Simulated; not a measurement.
C2H7NO at 11 levels of theory: results, times and hardware

C2H7NO (SMILES CC=O.N) has 11 atoms, and is taken here as neutral and with spin multiplicity 1. A run at the CCSD(T)/def2-TZVPPD level (270 basis functions) took 3.1 min, on 4 threads of an Arm Neoverse V1. Every run below took under five minutes.

Neighbour distances: C–O 1.20 Å, C–C 1.49 Å, N–H 1.01 to 1.02 Å, C–H 1.09 to 1.11 Å. No bond of normal length joins NH3 and C2H4O, which come within 2.22 Å. Single points, run with an electronic-structure code. Hardware for each run: 4 threads of an Arm Neoverse V1.

Method     Basis                        Energy (hartree)  Correlation energy (hartree)  HOMO–LUMO gap (eV)  Wall time  Notes
BLYP-D4    def2-TZVPPD (270 functions)  −210.42514        –                             –                   2.3 s
PBE-D4     def2-TZVPPD (270 functions)  −210.23102        –                             –                   1.9 s
B97M-V     def2-TZVPPD (270 functions)  −210.45177        –                             –                   8.5 s
r²SCAN-D4  def2-TZVPPD (270 functions)  −210.36333        –                             –                   3.9 s
HF         STO-3G (27 functions)        −206.40145        –                             –                   0.10 s
HSE06-D4   def2-TZVPPD (270 functions)  −210.23018        –                             –                   2.5 s
PBE0-D4    def2-TZVPPD (270 functions)  −210.24180        –                             6.65                2.7 s
ωB97M-V    def2-TZVPPD (270 functions)  −210.38868        –                             –                   8.0 s
B2PLYP     def2-TZVPPD (270 functions)  −210.31769        –                             –                   6.0 s      4 frozen orbitals
MP2        def2-QZVPPD (486 functions)  −210.07651        −0.86079                      –                   26 s       4 frozen orbitals
CCSD(T)    def2-TZVPPD (270 functions)  −210.07885        −0.87232                      –                   3.1 min    4 frozen orbitals

With matching settings and hardware, ωB97M-V/def2-TZVPPD took about 4.2 times as long as PBE-D4/def2-TZVPPD, B2PLYP/def2-TZVPPD about 3.2 times and CCSD(T)/def2-TZVPPD about 98 times. No ratio to PBE-D4/def2-TZVPPD is drawn for MP2/def2-QZVPPD, since the runs differ in settings.

The CCSD(T)/def2-TZVPPD run was launched with:
    dft run in.yaml --threads 4 --pin off --events-out ev --progress --plain --max-ram 9574MiB

Times are wall-clock times, each measured once on a host shared with other jobs, which makes it rough. The program was a development build of December 2026, and later builds may differ in speed. Unless noted, its times include a search for a lower state from other starts. The results hold for the settings shown, and need not be converged.
